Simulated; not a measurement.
# CH6InSi2 at 4 levels of theory: results, times and hardware

CH6InSi2 has 10 atoms, and is taken here with a charge of +1 and with spin multiplicity 1. A run at the CCSD(T)/def2-SVP level (106 basis functions) needed 9.3 s, on 2 threads of an Intel Xeon Platinum 8259CL (Cascade Lake).

Neighbour distances include: In–C 2.67 Å, Si–Si 2.35 Å, Si–C 1.75 Å, Si–H 1.49 Å. Single points, run with an electronic-structure code. Settings: core potential. Each one ran with 2 threads of an Intel Xeon Platinum 8259CL (Cascade Lake).
- PBE0 (def2-TZVPD, 233 functions; also forces): 11 s; energy −810.31946 hartree, HOMO–LUMO gap 4.45 eV
- MP2 (def2-TZVPP, 249 functions; 15 frozen orbitals): 9.9 s; energy −808.91408 hartree, correlation energy −0.66847 hartree
- CCSD(T) (def2-SVP, 106 functions; 15 frozen orbitals): 9.3 s; energy −808.45970 hartree, correlation energy −0.46826 hartree

No ratio to PBE0/def2-TZVPD is drawn for MP2/def2-TZVPP or CCSD(T)/def2-SVP, since the runs differ in settings.

Another geometry was used too. Neighbour distances include: In–C 2.55 Å, Si–Si 2.34 Å, Si–C 1.82 Å, Si–H 1.46 to 1.47 Å. Single point, computed with an electronic-structure code. Settings: def2-SVP (106 functions); no search from other starts; core potential. r²SCAN-D4 took 2.2 s on 2 threads of an Intel Xeon Platinum 8259CL (Cascade Lake). Result: energy −810.34732 hartree, HOMO–LUMO gap 2.88 eV.

The CCSD(T)/def2-SVP run was launched with `dft run input.yaml --threads 2 --pin off --max-ram 4350MiB --events-out events.jsonl --progress --plain --runs-dir runs`.

Times are wall-clock times, each measured once on a host shared with other jobs, which makes it rough. The times of the program are those of a development build of December 2026. Unless noted, its times include a search for a lower state from other starts. Results belong to these settings; their convergence is not shown here.
